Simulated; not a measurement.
# GaAl47O72 at 2 levels of theory: results, times and hardware

The system is a periodic cell of composition GaAl47O72. A run at the HSE06 level (120 atoms, 1×1×1 shifted k mesh) took 10 min, on 7 threads of an Arm Neoverse V2.

Cell: 120 atoms, space group P1, edges of 9.561, 9.561 and 13.027 Å, angles of 90°, 90° and 120°, 8.59 Å³ per atom. Single points with forces, populations and analysis of states, run with an electronic-structure code. Settings: plane waves to 420 eV with PAW; a 1×1×1 shifted k mesh; no spin polarisation; symmetry off. Each one ran with 7 threads of an Arm Neoverse V2.

| Method | Gap (eV) | Largest force (eV/Å) | Wall time | Notes |
| --- | --- | --- | --- | --- |
| PBEsol | 3.58 | 39.947 | 61 s | also stress |
| HSE06 | 5.29 | 40.815 | 10 min |  |

No cost ratio is given, since the runs differ in settings. From PBEsol to HSE06 the gap goes from 3.58 to 5.29 eV. The forces show that the atoms are well away from equilibrium.

Times are wall-clock times, each measured once on a host shared with other jobs, which makes it rough. The program was a development build of December 2026, and later builds may differ in speed. Gaps are read on the k mesh, which can miss the band edges. The 1×1×1 mesh is coarse, and a denser one would cost more. The results hold for the settings shown, and need not be converged.
